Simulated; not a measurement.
# How long does r²SCAN take for Sn2GeH6?

Sn2GeH6 (SMILES [GeH2]=[SnH][SnH3]) has 9 atoms, and is taken here as neutral and with spin multiplicity 1. A run at the r²SCAN-D4/def2-SVP level (114 basis functions) needed 1.2 s, on 2 threads of an Intel Xeon 6975P-C (Granite Rapids). Every run below took under ten seconds.

Neighbour distances: Sn–Sn 2.81 Å, Sn–Ge 2.65 Å, Sn–H 1.69 to 1.87 Å, Ge–H 1.61 to 1.63 Å. Single points, computed with an electronic-structure code. Each one ran with 2 threads of an Intel Xeon 6975P-C (Granite Rapids).

| Method | Basis | Energy (hartree) | HOMO–LUMO gap (eV) | Wall time | Notes |
| --- | --- | --- | --- | --- | --- |
| r²SCAN-D4 | def2-SVP (114 functions) | −2509.01791 | 2.28 | 1.2 s | no search from other starts; core potential |
| HF | STO-3G (78 functions) | −13981.74991 | – | 0.86 s |  |

No cost ratio is given, since the runs differ in settings.

The r²SCAN-D4/def2-SVP run was launched with `dft run input.yaml --threads 2 --pin off --max-ram 4350MiB --events-out events.jsonl --progress --plain --runs-dir runs`.

Each time is the wall time of a single run on a shared host, where other jobs can slow it. The times of the program are those of a development build of December 2026. Unless noted, its times include a search for a lower state from other starts. Results belong to these settings; their convergence is not shown here.
